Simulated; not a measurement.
# MnO2 at 3 levels of theory: results, times and hardware

MnO2 has 3 atoms, and is taken here with a charge of +1 and with spin multiplicity 3, which need not be its ground state. A run at the PBE0-D4/def2-TZVP level (107 basis functions) took 6.5 s, on 4 threads of an Arm Neoverse V1.

Neighbour distances: Mn–O 1.57 Å. Single points, computed with an electronic-structure code. Settings: def2-TZVP (107 functions); unrestricted; no search from other starts. Each one ran with 4 threads of an Arm Neoverse V1.

| Method | Energy (hartree) | Wall time | Notes |
| --- | --- | --- | --- |
| PBE-D4 | −1300.78477 | 1.2 s | started from an earlier run |
| r²SCAN-D4 | −1301.04081 | 3.2 s | started from an earlier run |
| PBE0-D4 | −1300.70292 | 6.5 s |  |

No ratio to PBE-D4 is drawn for r²SCAN-D4 or PBE0-D4, because of different settings or a start from an earlier run. ⟨S²⟩ of the unrestricted determinant reaches 2.26, against 2.00 for a pure spin state.

The PBE0-D4 run was launched with `dft run in.yaml --threads 4 --pin off --events-out ev --progress --plain --max-ram 3916MiB`.

Each time is the wall time of a single run on a shared host, where other jobs can slow it. The program was a development build of December 2026, and later builds may differ in speed. Results belong to these settings; their convergence is not shown here.
